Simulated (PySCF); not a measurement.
# C6H11ClOSi: results and run times by method

C6H11ClOSi (SMILES C=CCC1[SiH2]OCC1Cl) has 20 atoms, and is taken here as neutral and with spin multiplicity 1. An NMR calculation at the PBE0/pcSseg-1 level (222 basis functions) took 98 s in PySCF, on 1 thread of an Arm Neoverse N1.

Neighbour distances include: C–Cl 1.79 Å, Si–O 1.69 Å, Si–C 1.90 Å, C–O 1.41 Å. NMR calculations, run with PySCF 2.14.0 (with in-house routines). Settings: pcSseg-1 (222 functions); density fitting. Each run used 1 thread of an Arm Neoverse N1.
- PBE: 98 s; mean C shielding 97.3 ppm, mean H shielding 27.12 ppm, HOMO–LUMO gap 5.50 eV
- PBE0 (also field gradients and fields on a grid): 98 s; mean C shielding 103.2 ppm, mean H shielding 27.28 ppm, HOMO–LUMO gap 7.67 eV

No cost ratio is given, since the runs differ in settings.

Each time is the wall time of a single run on a host shared with other jobs, which makes it rough. The results hold for the settings shown, and need not be converged.
